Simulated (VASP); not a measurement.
# How long does r²SCAN take for AcTe?

The system is a crystal of composition AcTe. A run at the r²SCAN level (4 atoms, 8×8×4 k mesh) took 12 min in VASP, with 1 MPI rank on an Intel Xeon (Emerald Rapids).

Cell: 4 atoms, space group P6_3mc, edges of 4.589, 4.589 and 10.364 Å, angles of 90°, 90° and 120°, 47.26 Å³ per atom. Single points with forces and stress, computed with VASP 6.6.1. Settings: an 8×8×4 k mesh; no spin polarisation.
- PBE (plane waves to 500 eV with PAW (Ac, Te)): 2.1 min with 1 MPI rank on an Intel Xeon; no gap, pressure 0.0 GPa, largest force 0.004 eV/Å
- PBEsol (plane waves to 500 eV with PAW (Ac, Te)): 2.0 min with 1 MPI rank on an Intel Xeon; no gap, pressure −1.5 GPa, largest force 0.063 eV/Å
- r²SCAN (plane waves to 800 eV with PAW (Ac, Te)): 12 min with 1 MPI rank on an Intel Xeon (Emerald Rapids); no gap, pressure 0.1 GPa, largest force 0.011 eV/Å

No ratio to PBE is drawn for r²SCAN, since the runs differ in hardware and settings. The time of r²SCAN includes a first step with PBE, which took 3.2 min.

Each step of the r²SCAN run was launched with `mpirun -np 1 vasp_std > vasp.out`.

Times are wall-clock times, each measured once on a host shared with other jobs, which makes it rough. Results belong to these settings; their convergence is not shown here.
